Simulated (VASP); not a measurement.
# Hf7FeO16: results and run times by method

The system is a supercell of composition Hf7FeO16 with a charge of −1 per cell. A run at the r²SCAN level (24 atoms, 3×3×3 k mesh) finished in 30 min in VASP, with 1 MPI rank on an Intel Xeon 6975P-C (Granite Rapids).

Cell: 24 atoms, edges of 7.234 Å, angles of 60°, 11.15 Å³ per atom. Single points with forces, stress and populations, run with VASP 6.6.1. Settings: plane waves to 520 eV with PAW (Fe, Hf_pv, O); a 3×3×3 k mesh; spin-polarised.

| Method | Largest force (eV/Å) | Net moment (μB) | Wall time | Hardware | Notes |
| --- | --- | --- | --- | --- | --- |
| PBE | 0.152 | 5.00 | 13 min | 1 MPI rank, Intel Xeon Platinum 8375C (Ice Lake) |  |
| r²SCAN | 0.147 | 5.00 | 30 min | 1 MPI rank, Intel Xeon 6975P-C (Granite Rapids) | also field gradients |

No cost ratio is given, since the runs differ in hardware and settings. The time of r²SCAN includes a first step with PBE, which took 10 min.

Each step of the r²SCAN run was launched with `mpirun -np 1 vasp_std > vasp.out`.

Times are wall-clock times, each measured once on a host shared with other jobs, which makes it rough. The results hold for the settings shown, and need not be converged.
